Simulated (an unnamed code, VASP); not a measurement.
Cs2VTlF6: PBEsol and r²SCAN

The system is a crystal of composition Cs2VTlF6. A relaxation of the atoms at the r²SCAN level (10 atoms, 6×6×6 k mesh) needed 66 s in the unnamed code, on 2 threads of an AMD EPYC 7R43 (Zen 3), building on an earlier run.

Starting cell: 10 atoms, space group Fm-3m, edges of 6.542 Å, angles of 60°, 19.80 Å³ per atom. Relaxation of the atoms, computed with the unnamed code. Further output: DOS, Bader charges, populations and fields on a grid. Settings: plane waves to 500 eV with PAW; a 6×6×6 k mesh; no spin polarisation; started from an earlier run. r²SCAN took 66 s on 2 threads of an AMD EPYC 7R43 (Zen 3). Result: no gap.

Starting cell: 10 atoms, space group Fm-3m, edges of 6.529 Å, angles of 60°, 19.68 Å³ per atom. Relaxation of cell and atoms, run with VASP 6.6.1. Further output: populations. Settings: plane waves to 600 eV with PAW (Cs_sv, F, Tl_d, V_sv); a 4×4×4 k mesh; spin-polarised; PBEsol+U (U = 4 eV on V) with 1 MPI rank on an AMD EPYC (Zen 5). Result: relaxed volume 19.46 Å³/atom, no gap, net moment 2.00 μB.

The r²SCAN run was launched with:
    dft run input.yaml --threads 2 --pin off --max-ram 2560MiB --backend cpu --events-out ev --progress --plain --runs-dir out

Each time is the wall time of a single run on a host shared with other jobs, which makes it rough. The times of the unnamed code are those of a development build of December 2026. Results belong to these settings; their convergence is not shown here.
